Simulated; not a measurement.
# The cost of calculations on BSiPH4F

BSiPH4F (SMILES FB[PH+]=[SiH2]) has 8 atoms, and is taken here with a charge of +1 and with spin multiplicity 1. A run at the CCSD(T)/def2-TZVP level (160 basis functions) took 9.3 s, on 2 threads of an Intel Xeon 6975P-C (Granite Rapids). Every run below took under ten seconds.

Neighbour distances include: Si–P 2.12 Å, B–P 1.96 Å, B–F 1.30 Å, P–H 1.41 Å. Single points, computed with an electronic-structure code. Each run used 2 threads of an Intel Xeon 6975P-C (Granite Rapids).
- PBE0 (def2-TZVPD, 199 functions; also forces): 2.9 s; energy −757.36847 hartree, HOMO–LUMO gap 4.80 eV
- CCSD(T) (def2-TZVP, 160 functions; 12 frozen orbitals): 9.3 s; energy −756.61343 hartree, correlation energy −0.64833 hartree

No cost ratio is given, since the runs differ in settings.

Another geometry was used too. Neighbour distances include: Si–P 2.17 Å, B–P 1.92 Å, B–F 1.29 Å, P–H 1.40 Å. Single point, run with an electronic-structure code. Settings: def2-SVP (84 functions); no search from other starts. r²SCAN-D4 took 0.64 s on 2 threads of an Intel Xeon 6975P-C (Granite Rapids). Result: energy −757.25710 hartree, HOMO–LUMO gap 2.91 eV.

The CCSD(T)/def2-TZVP run was launched with `dft run input.yaml --threads 2 --pin off --max-ram 4350MiB --events-out events.jsonl --progress --plain --runs-dir runs`.

Each time is the wall time of a single run on a host shared with other jobs, which makes it rough. The times of the program are those of a development build of December 2026. Unless noted, its times include a search for a lower state from other starts. Results belong to these settings; their convergence is not shown here.
